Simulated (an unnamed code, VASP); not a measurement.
# The cost of calculations on MgAuI3

The system is a crystal of composition MgAuI3. A relaxation of cell and atoms at the r²SCAN+rVV10 level (5 atoms, 4×4×4 k mesh) needed 17 min in VASP, with 1 MPI rank on an Intel Xeon.

Starting cell: 5 atoms, space group Pm-3m, edges of 5.572 Å, angles of 90°, 34.61 Å³ per atom. Relaxation of cell and atoms, computed with VASP 6.6.1. Settings: plane waves to 660 eV with PAW (Au, I, Mg); a 4×4×4 k mesh; no spin polarisation. r²SCAN+rVV10 took 17 min with 1 MPI rank on an Intel Xeon. Result: relaxed volume 35.71 Å³/atom, no gap.

The time of r²SCAN+rVV10 includes a first relaxation with PBE, which took 5.0 min.

Starting cell: 5 atoms, space group Pm-3m, edges of 5.686 Å, angles of 90°, 36.76 Å³ per atom. Relaxation of cell and atoms, run with the unnamed code. Settings: plane waves to 420 eV with PAW; an 8×8×8 k mesh; no spin polarisation. PBE result: relaxed volume 36.49 Å³/atom, no gap.

Each step of the r²SCAN+rVV10 run was launched with `mpirun -np 1 vasp_std > vasp.out`.

Each time is the wall time of a single run on a host shared with other jobs, which makes it rough. The unnamed code was a development build of December 2026. The results hold for the settings shown, and need not be converged.
